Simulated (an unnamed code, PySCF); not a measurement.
# How long does CCSD(T) take for C4H9B?

C4H9B (SMILES BC1CC1C) has 14 atoms, and is taken here as neutral and with spin multiplicity 1. A run at the CCSD(T)/def2-SVP level (115 basis functions) needed 29 s in the unnamed code, on 2 threads of an Intel Xeon at 2.5 GHz (Skylake/Cascade Lake).

Neighbour distances: C–C 1.48 to 1.56 Å, B–C 1.53 Å, C–H 1.10 to 1.11 Å, B–H 1.22 Å. Single points, run with the unnamed code. Each run used 2 threads of an Intel Xeon at 2.5 GHz (Skylake/Cascade Lake).

| Method | Basis | Energy (hartree) | Correlation energy (hartree) | Wall time | Notes |
| --- | --- | --- | --- | --- | --- |
| MP2 | def2-TZVPP (281 functions) | −182.20053 | −0.78724 | 23 s | 5 frozen orbitals |
| CCSD(T) | def2-SVP (115 functions) | −181.95233 | −0.73233 | 29 s | 5 frozen orbitals |

No cost ratio is given, since the runs differ in settings.

Another geometry was used too. Neighbour distances: C–C 1.48 to 1.53 Å, B–C 1.53 Å, C–H 1.08 to 1.09 Å, B–H 1.17 Å. TDDFT calculation with polarisability and fields on a grid, computed with PySCF 2.14.0 (with in-house routines). Settings: def2-SVPD (172 functions); density fitting; PBE0 (6 singlets and 2 triplets). Result: lowest singlet excitation 5.49 eV, HOMO–LUMO gap 6.92 eV.

Another geometry was used too. Neighbour distances: C–C 1.48 to 1.53 Å, B–C 1.54 Å, C–H 1.08 to 1.09 Å, B–H 1.17 Å. Single point, run with the unnamed code. Settings: def2-SVP (115 functions); no search from other starts. r²SCAN-D4 took 2.2 s on 2 threads of an Arm Neoverse V1. Result: energy −182.38636 hartree.

The CCSD(T)/def2-SVP run was launched with `dft run input.yaml --threads 2 --pin off --max-ram 5220MiB --events-out events.jsonl --progress --plain --runs-dir runs`.

Times are wall-clock times, each measured once on a shared host, where other jobs can slow it. The unnamed code was a development build of December 2026, and later builds may differ in speed. Unless noted, its times include a search for a lower state from other starts. The results hold for the settings shown, and need not be converged.
